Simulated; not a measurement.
# What r²SCAN and CCSD(T) cost for C2HFIn

C2HFIn (SMILES C#[C][In+][F]) has 5 atoms, and is taken here with a charge of +1 and with spin multiplicity 1. A run at the CCSD(T)/def2-TZVPP level (157 basis functions) finished in 41 s, on 1 thread of an AMD EPYC (Zen 3). Every run below took under a minute.

Neighbour distances: In–F 1.89 Å, In–C 1.98 Å, C–C 1.22 Å, C–H 1.08 Å. Single points, run with an electronic-structure code. Settings: core potential. Hardware for each run: 1 thread of an AMD EPYC (Zen 3).

| Method | Basis | Energy (hartree) | Correlation energy (hartree) | HOMO–LUMO gap (eV) | Wall time | Notes |
| --- | --- | --- | --- | --- | --- | --- |
| PBE0 | def2-TZVPD (179 functions) | −366.32264 | – | 5.75 | 16 s | also forces |
| CCSD(T) | def2-TZVPP (157 functions) | −365.55400 | −0.83071 | – | 41 s | 7 frozen orbitals |

No cost ratio is given, since the runs differ in settings.

Another geometry was used too. Neighbour distances: In–F 1.97 Å, In–C 2.17 Å, C–C 1.20 Å, C–H 1.07 Å. Single point, run with an electronic-structure code. Settings: def2-SVP (73 functions); no search from other starts; core potential. r²SCAN-D4 took 3.3 s on 1 thread of an AMD EPYC (Zen 3). Result: energy −366.25111 hartree, HOMO–LUMO gap 2.83 eV.

The CCSD(T)/def2-TZVPP run was launched with `dft run input.yaml --threads 1 --pin off --max-ram 2610MiB --events-out events.jsonl --progress --plain --runs-dir runs`.

Times are wall-clock times, each measured once on a shared host, where other jobs can slow it. The program was a development build of December 2026, and later builds may differ in speed. Unless noted, its times include a search for a lower state from other starts. The results hold for the settings shown, and need not be converged.
